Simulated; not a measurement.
# How long does r²SCAN take for ZnN2H3SF?

ZnN2H3SF has 8 atoms, and is taken here as neutral and with spin multiplicity 1. A run at the r²SCAN-D4/def2-SVP level (106 basis functions) finished in 2.1 s, on 2 threads of an Arm Neoverse V1.

Neighbour distances include: Zn–F 1.75 Å, Zn–N 2.10 Å, N–S 1.60 Å, N–N 1.26 Å. Single points, computed with an electronic-structure code. Hardware for each run: 2 threads of an Arm Neoverse V1.

| Method | Basis | Energy (hartree) | Wall time | Notes |
| --- | --- | --- | --- | --- |
| r²SCAN-D4 | def2-SVP (106 functions) | −2388.02149 | 2.1 s | no search from other starts |
| HF | STO-3G (45 functions) | −2357.52993 | 3.0 s |  |

No cost ratio is given, since the runs differ in settings.

The r²SCAN-D4/def2-SVP run was launched with `dft run input.yaml --threads 2 --pin off --max-ram 4350MiB --events-out events.jsonl --progress --plain --runs-dir runs`.

Each time is the wall time of a single run on a host shared with other jobs, which makes it rough. The times of the program are those of a development build of December 2026. Unless noted, its times include a search for a lower state from other starts. Results belong to these settings; their convergence is not shown here.
